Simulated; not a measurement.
C2H2SiZn2 at 2 levels of theory: results, times and hardware

C2H2SiZn2 has 7 atoms, and is taken here as neutral and with spin multiplicity 1. A run at the r²SCAN-D4/def2-SVP level (118 basis functions) took 2.7 s, on 2 threads of an Arm Neoverse V2. Every run below took under ten seconds.

Neighbour distances include: Zn–Si 2.44 Å, Zn–C 2.02 Å, Si–C 1.81 Å, C–C 1.23 Å. Single points, run with an electronic-structure code. Each one ran with 2 threads of an Arm Neoverse V2.

Method     Basis                     Energy (hartree)  Wall time  Notes
r²SCAN-D4  def2-SVP (118 functions)  −3924.75992       2.7 s      no search from other starts
HF         STO-3G (57 functions)     −3875.85438       7.8 s

No ratio is drawn from the two times, since the runs differ in settings.

The r²SCAN-D4/def2-SVP run was launched with:
    dft run input.yaml --threads 2 --pin off --max-ram 4350MiB --events-out events.jsonl --progress --plain --runs-dir runs

Each time is the wall time of a single run on a host shared with other jobs, which makes it rough. The program was a development build of December 2026, and later builds may differ in speed. Unless noted, its times include a search for a lower state from other starts. Results belong to these settings; their convergence is not shown here.
